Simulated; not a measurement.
# The cost of calculations on LuVO3

The system is a crystal of composition LuVO3. A relaxation at fixed volume at the r²SCAN level (20 atoms, 6×4×6 k mesh) needed 20 min, on 8 threads of an Intel Xeon at 2.5 GHz (Skylake/Cascade Lake).

Starting cell: 20 atoms, space group Pnma, edges of 5.591, 7.607 and 5.204 Å, angles of 90°, 11.07 Å³ per atom. Relaxation at fixed volume, run with an electronic-structure code. Further output: populations. Settings: plane waves to 500 eV with PAW; a 6×4×6 k mesh; spin-polarised. r²SCAN took 20 min on 8 threads of an Intel Xeon at 2.5 GHz (Skylake/Cascade Lake). Result: gap 0.37 eV, net moment 8.00 μB.

Starting cell: 20 atoms, space group Pnma, edges of 5.659, 7.593 and 5.242 Å, angles of 90°, 11.26 Å³ per atom. Relaxation of cell and atoms, run with an electronic-structure code. Further output: populations. Settings: plane waves to 420 eV with PAW; a 4×4×4 k mesh; spin-polarised. PBE took 6.9 min on 8 threads of an Intel Xeon at 2.5 GHz (Skylake/Cascade Lake). Result: relaxed volume 11.07 Å³/atom, no gap, net moment 8.00 μB.

The r²SCAN run was launched with `dft run input.yaml --threads 8 --pin off --max-ram 22528MiB --backend cpu --events-out ev --progress --plain --runs-dir out`.

Times are wall-clock times, each measured once on a shared host, where other jobs can slow it. The program was a development build of December 2026, and later builds may differ in speed. With spin, its times can include a search for a lower state. Gaps are read on the k mesh, which can miss the band edges. The results hold for the settings shown, and need not be converged.
